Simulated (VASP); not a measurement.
# How long does HSE06 take for LiPO?

The system is a crystal of composition LiPO. A run at the HSE06 level (6 atoms, 4×4×2 k mesh) took 16 min in VASP, with 1 MPI rank on an Intel Xeon Platinum 8375C (Ice Lake).

Cell: 6 atoms, space group P4/nmm, edges of 3.550, 3.550 and 5.792 Å, angles of 90°, 12.16 Å³ per atom. Single points with forces and stress, run with VASP 6.6.1. Settings: no spin polarisation.

| Method | Basis | k mesh | Gap (eV) | Pressure (GPa) | Largest force (eV/Å) | Wall time | Hardware | Notes |
| --- | --- | --- | --- | --- | --- | --- | --- | --- |
| PBE | PAW (Li_sv, O, P), 750 eV | 5×5×3 | none | 1.7 | 0.308 | 37 s | 1 MPI rank, Intel Xeon Platinum 8481C (Sapphire Rapids) | also fields on a grid |
| PBEsol | PAW (Li_sv, O, P), 750 eV | 5×5×3 | none | −1.4 | 0.350 | 38 s | 1 MPI rank, AMD EPYC (Zen 3) | also fields on a grid |
| HSE06 | PAW (Li_sv, O, P), 650 eV | 4×4×2 | none | −2.6 | 0.492 | 16 min | 1 MPI rank, Intel Xeon Platinum 8375C (Ice Lake) |  |

No ratio to PBE is drawn for HSE06, since the runs differ in hardware and settings. The time of HSE06 includes a first step with PBE, which took 18 s.

Each step of the HSE06 run was launched with `mpirun -np 1 vasp_std > vasp.out`.

Times are wall-clock times, each measured once on a host shared with other jobs, which makes it rough. The 4×4×2 mesh is coarse, and a denser one would cost more. The results hold for the settings shown, and need not be converged.
